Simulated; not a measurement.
# The cost of calculations on YPO4

The system is a crystal of composition YPO4. A run at the r²SCAN level (12 atoms, 6×6×6 k mesh) took 85 s, on 1 thread of an Arm Neoverse N1. Every run below took under five minutes.

Starting cell: 12 atoms, space group Imma, edges of 5.896 Å, angles of 125.6°, 100.2° and 103.9°, 12.34 Å³ per atom. Relaxation of cell and atoms, computed with an electronic-structure code. Settings: plane waves to 420 eV with PAW; a 6×6×6 k mesh; no spin polarisation. PBE took 3.9 min on 1 thread of an Arm Neoverse N1. Result: relaxed volume 12.34 Å³/atom, gap 4.80 eV.

Another cell: 12 atoms, space group Imma, edges of 5.897 Å, angles of 125.7°, 100° and 104°, 12.34 Å³ per atom. Single point with forces and stress, run with an electronic-structure code. Settings: plane waves to 500 eV with PAW; a 6×6×6 k mesh; no spin polarisation. r²SCAN took 85 s on 1 thread of an Arm Neoverse N1. Result: gap 5.41 eV, pressure −5.0 GPa, largest force 0.614 eV/Å.

The forces show that the atoms are well away from equilibrium.

The r²SCAN run was launched with `dft run input.yaml --threads 1 --pin off --max-ram 2560MiB --backend cpu --events-out ev --progress --plain --runs-dir out`.

Times are wall-clock times, each measured once on a shared host, where other jobs can slow it. The times of the program are those of a development build of December 2026. Gaps are read on the k mesh, which can miss the band edges. Results belong to these settings; their convergence is not shown here.
